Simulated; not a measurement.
The cost of calculations on CH6OSeSi

CH6OSeSi (SMILES OC[Se][SiH3]) has 10 atoms, and is taken here as neutral and with spin multiplicity 1. A run at the CCSD(T)/def2-TZVPP level (236 basis functions) finished in 2.3 min, on 4 threads of an Arm Neoverse V1.

Neighbour distances include: Si–Se 2.27 Å, C–Se 1.99 Å, C–O 1.38 Å, Si–H 1.48 to 1.49 Å. Single points, run with an electronic-structure code. Each run used 4 threads of an Arm Neoverse V1.

Method        Basis                       Energy (hartree)  Correlation energy (hartree)  HOMO–LUMO gap (eV)  Dipole (D)  Wall time  Notes
BLYP-D4       def2-TZVPP (236 functions)  −2808.05884       –                             4.52                –           2.0 s
revPBE-D4     def2-TZVPP (236 functions)  −2807.77711       –                             4.61                –           1.9 s
B97M-V        def2-TZVPP (236 functions)  −2807.51203       –                             5.11                –           9.0 s
r²SCAN-D4     def2-TZVPP (236 functions)  −2807.95120       –                             5.11                1.58        4.5 s      also forces
CAM-B3LYP-D4  def2-TZVPP (236 functions)  −2808.13586       –                             8.84                –           3.4 s
HSE06-D4      def2-TZVPP (236 functions)  −2807.50999       –                             5.79                –           3.2 s
PBE0-D4       def2-TZVPP (236 functions)  −2807.51993       –                             6.56                –           3.1 s
B2PLYP        def2-TZVPP (236 functions)  −2807.45977       –                             –                   –           5.5 s      16 frozen orbitals
MP2           def2-QZVPP (453 functions)  −2806.28905       −1.16236                      –                   –           21 s       16 frozen orbitals
RPA@PBE       def2-TZVPP (236 functions)  −2806.33667       −1.33158                      –                   –           4.4 s      16 frozen orbitals
CCSD(T)       def2-TZVPP (236 functions)  −2805.95202       −0.88721                      –                   –           2.3 min    16 frozen orbitals

With matching settings and hardware, B2PLYP/def2-TZVPP took about 2.8 times as long as BLYP-D4/def2-TZVPP, RPA@PBE/def2-TZVPP about 2.2 times and CCSD(T)/def2-TZVPP about 70 times. No ratio to BLYP-D4/def2-TZVPP is drawn for r²SCAN-D4/def2-TZVPP or MP2/def2-QZVPP, since the runs differ in settings.

The CCSD(T)/def2-TZVPP run was launched with:
    dft run in.yaml --threads 4 --pin off --events-out ev --progress --plain --max-ram 10444MiB

Times are wall-clock times, each measured once on a shared host, where other jobs can slow it. The program was a development build of December 2026, and later builds may differ in speed. Unless noted, its times include a search for a lower state from other starts. Results belong to these settings; their convergence is not shown here.
